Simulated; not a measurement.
# What PBE and CCSD(T) cost for SiH4S2

SiH4S2 has 7 atoms, and is taken here as neutral and with spin multiplicity 1. A run at the CCSD(T)/def2-TZVPP level (182 basis functions) needed 51 s, on 2 threads of an Intel Xeon at 2.5 GHz. Every run below took under a minute.

Neighbour distances: Si–S 2.18 to 2.52 Å, S–H 1.34 to 1.35 Å, Si–H 1.52 Å. Single points, computed with an electronic-structure code. Settings: def2-TZVPP (182 functions). Hardware for each run: 2 threads of an Intel Xeon at 2.5 GHz.

| Method | Energy (hartree) | Correlation energy (hartree) | HOMO–LUMO gap (eV) | Wall time | Notes |
| --- | --- | --- | --- | --- | --- |
| PBE-D4 | −1087.81640 | – | – | 3.7 s |  |
| r²SCAN-D4 | −1088.22060 | – | – | 6.0 s |  |
| B3LYP-D4 | −1088.37447 | – | – | 6.0 s |  |
| PBE0-D4 | −1087.90720 | – | 5.37 | 6.0 s |  |
| ωB97M-V | −1088.22964 | – | – | 16 s |  |
| CCSD(T) | −1086.90607 | −0.56702 | – | 51 s | 15 frozen orbitals |

At the same numerical settings on the same kind of machine, r²SCAN-D4 took about 1.6 times as long as PBE-D4, ωB97M-V about 4.2 times and CCSD(T) about 14 times.

The CCSD(T) run was launched with `dft run in.yaml --threads 2 --pin off --events-out ev --progress --plain --max-ram 4352MiB`.

Times are wall-clock times, each measured once on a host shared with other jobs, which makes it rough. The program was a development build of December 2026, and later builds may differ in speed. Unless noted, its times include a search for a lower state from other starts. Results belong to these settings; their convergence is not shown here.
